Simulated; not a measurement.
# Timings for Li3Sb: PBE and r²SCAN

The system is a crystal of composition Li3Sb. A relaxation of cell and atoms at the r²SCAN level (8 atoms, 12×12×4 k mesh) needed 44 s, on 1 thread of an Intel Xeon 6975P-C (Granite Rapids).

Starting cell: 8 atoms, space group P6_3/mmc, edges of 4.672, 4.672 and 8.303 Å, angles of 90°, 90° and 120°, 19.62 Å³ per atom. Relaxations of cell and atoms, computed with an electronic-structure code. Settings: a 12×12×4 k mesh; no spin polarisation.
- PBE-D3(BJ) (plane waves to 420 eV with PAW): 89 s on 1 thread of an Arm Neoverse V1; relaxed volume 18.20 Å³/atom, gap 0.35 eV
- r²SCAN (plane waves to 500 eV with PAW): 44 s on 1 thread of an Intel Xeon 6975P-C (Granite Rapids); relaxed volume 19.79 Å³/atom, gap 0.86 eV

No ratio is drawn from the two times, since the runs differ in hardware and settings.

The r²SCAN run was launched with `dft run input.yaml --threads 1 --pin off --max-ram 2560MiB --backend cpu --events-out ev --progress --plain --runs-dir out`.

Times are wall-clock times, each measured once on a host shared with other jobs, which makes it rough. The program was a development build of December 2026, and later builds may differ in speed. Gaps are read on the k mesh, which can miss the band edges. The results hold for the settings shown, and need not be converged.
